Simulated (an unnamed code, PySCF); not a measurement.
How long does PBE0 take for C4H9FGe?

C4H9FGe (SMILES FC[CH]1C[CH2][GeH2]1) has 15 atoms, and is taken here as neutral and with spin multiplicity 1. A TDDFT calculation at the PBE0/def2-SVPD level (213 basis functions) needed 30 s in PySCF, on 1 thread of an Arm Neoverse V2.

Neighbour distances include: Ge–C 1.99 to 2.00 Å, C–F 1.38 Å, C–C 1.51 to 1.55 Å, Ge–H 1.51 Å. Single points, run with the unnamed code. Hardware for each run: 4 threads of an Arm Neoverse N1.

Method     Basis                     Energy (hartree)  Notes
r²SCAN-D4  def2-SVP (147 functions)  −2334.04947       no search from other starts
HF         STO-3G (52 functions)     −2304.66464

Another geometry was used too. Neighbour distances include: Ge–C 1.99 to 2.01 Å, C–F 1.39 Å, C–C 1.51 to 1.54 Å, Ge–H 1.51 Å. TDDFT calculation with polarisability, run with PySCF 2.14.0 (with in-house routines). Settings: def2-SVPD (213 functions); density fitting. PBE0 (6 singlets and 2 triplets) took 30 s on 1 thread of an Arm Neoverse V2. Result: lowest singlet excitation 6.74 eV, HOMO–LUMO gap 7.93 eV.

The r²SCAN-D4/def2-SVP run was launched with:
    dft run input.yaml --threads 4 --pin off --max-ram 7830MiB --events-out events.jsonl --progress --plain --runs-dir runs

Each time is the wall time of a single run on a shared host, where other jobs can slow it. The unnamed code was a development build of December 2026. The results hold for the settings shown, and need not be converged.
